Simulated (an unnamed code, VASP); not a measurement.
# What HSE06 cost for Si53Sb

The system is a supercell of composition Si53Sb with a charge of +1 per cell. A run at the HSE06 level (54 atoms, 1×1×1 shifted k mesh) needed 38 s in the unnamed code, on one NVIDIA H100 GPU and 4 threads of an AMD EPYC 7R13 (Zen 3).

Cell: 54 atoms, edges of 11.525 Å, angles of 60°, 20.04 Å³ per atom. Single points with forces, populations and analysis of states, run with the unnamed code. Settings: a 1×1×1 shifted k mesh; no spin polarisation; symmetry off. Each one ran with one NVIDIA H100 GPU and 4 threads of an AMD EPYC 7R13 (Zen 3).
- r²SCAN (plane waves to 500 eV with PAW): 16 s; gap 1.17 eV, largest force 0.081 eV/Å
- HSE06 (plane waves to 420 eV with PAW): 38 s; largest force 0.107 eV/Å

No ratio is drawn from the two times, since the runs differ in settings. At one k point in this cell, the results of HSE06 may be off.

Another structure of this composition: 54 atoms, edges of 11.513 Å, angles of 60°, 19.98 Å³ per atom. Single point with forces, stress and fields on a grid, computed with VASP 6.6.1. Settings: plane waves to 520 eV with PAW (Sb, Si); a 2×2×2 k mesh; no spin polarisation; PBE with 1 MPI rank on an Intel Xeon Platinum 8375C (Ice Lake). Result: largest force 0.038 eV/Å.

The HSE06 run was launched with `dft run in.yaml --threads 4 --pin off --max-ram 61750MiB --runs-dir r --events-out ev --progress --plain --backend cuda --devices 0, --max-vram 37GiB`.

Each time is the wall time of a single run on a shared host, where other jobs can slow it. Other jobs may have used the GPU too. The unnamed code was a development build of December 2026, and later builds may differ in speed. Gaps lie between the cell's highest filled and lowest empty level on the k mesh. The results hold for the settings shown, and need not be converged.
